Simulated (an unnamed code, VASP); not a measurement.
What PBEsol and r²SCAN cost for Cu6Al12

The system is a slab of composition Cu6Al12. A run at the r²SCAN level (18 atoms, 9×6×1 k mesh) finished in 1.8 h in VASP, with 1 MPI rank on a virtual AMD Turin.

Cell: 18 atoms, edges of 4.055, 5.734 and 25.137 Å, angles of 90°. Single point with forces and stress, run with VASP 6.6.1. Settings: plane waves to 520 eV with PAW (Al, Cu); a 9×6×1 k mesh; no spin polarisation. r²SCAN took 1.8 h with 1 MPI rank on a virtual AMD Turin. Result: no gap, largest force 0.015 eV/Å.

The time of r²SCAN includes a first step with PBE, which took 19 min. A busy host probably lengthened the run of r²SCAN.

Starting cell: 18 atoms, edges of 4.055, 5.734 and 25.137 Å, angles of 90°. Its atoms' positions may differ from those above. Relaxation of the atoms, run with the unnamed code. Further output: fields on a grid. Settings: plane waves to 500 eV with PAW; a 9×6×1 k mesh; no spin polarisation; r²SCAN. Result: no gap.

Another structure of this composition: 18 atoms, edges of 4.877, 4.877 and 25.081 Å, angles of 90°, 90° and 75.8°. Single point with forces and stress, computed with VASP 6.6.1. Settings: plane waves to 520 eV with PAW (Al, Cu); a 7×7×1 k mesh; no spin polarisation. PBEsol took 21 min with 1 MPI rank on an Intel Xeon 6975P-C (Granite Rapids). Result: no gap, largest force 0.030 eV/Å.

Each step of the r²SCAN (VASP) run was launched with:
    mpirun -np 1 vasp_std > vasp.out

Times are wall-clock times, each measured once on a shared host, where other jobs can slow it. The unnamed code was a development build of December 2026. The results hold for the settings shown, and need not be converged.
